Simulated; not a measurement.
# How long does HSE06 take for Ga16CN16?

The system is a supercell of composition Ga16CN16 with a charge of +1 per cell. A run at the HSE06 level (33 atoms, 1×1×1 shifted k mesh) finished in 37 s, on one NVIDIA H100 GPU and 2 threads of an AMD EPYC 7R13 (Zen 3), building on an earlier run.

Cell: 33 atoms, edges of 6.437, 6.437 and 10.486 Å, angles of 90°, 90° and 120°, 11.40 Å³ per atom. Single points with forces, run with an electronic-structure code. Settings: a 1×1×1 shifted k mesh; spin-polarised; total moment held. Each run used one NVIDIA H100 GPU and 2 threads of an AMD EPYC 7R13 (Zen 3).
- LDA (plane waves to 420 eV with PAW): 8.9 s; gap 0.63 eV, largest force 0.366 eV/Å, net moment 1.00 μB
- PBE (plane waves to 550 eV with PAW): 7.4 s; gap 0.86 eV, largest force 0.023 eV/Å, net moment 1.00 μB
- r²SCAN (plane waves to 500 eV with PAW): 10 s; gap 1.26 eV, largest force 0.383 eV/Å, net moment 1.00 μB
- HSE06 (plane waves to 420 eV with PAW; started from an earlier run; also populations, field gradients and analysis of states): 37 s; gap 2.35 eV, largest force 0.883 eV/Å, net moment 1.00 μB

No ratio to PBE is drawn for r²SCAN or HSE06, since the runs differ in settings. From LDA to HSE06 the gap goes from 0.63 to 2.35 eV. At one k point in this cell, the results of HSE06 may be off.

Each time is the wall time of a single run on a host shared with other jobs, which makes it rough. Other jobs may have used the GPU too. The program was a development build of December 2026, and later builds may differ in speed. With spin, its times can include a search for a lower state. Gaps lie between the cell's highest filled and lowest empty level on the k mesh. The 1×1×1 mesh is coarse, and a denser one would cost more. Results belong to these settings; their convergence is not shown here.
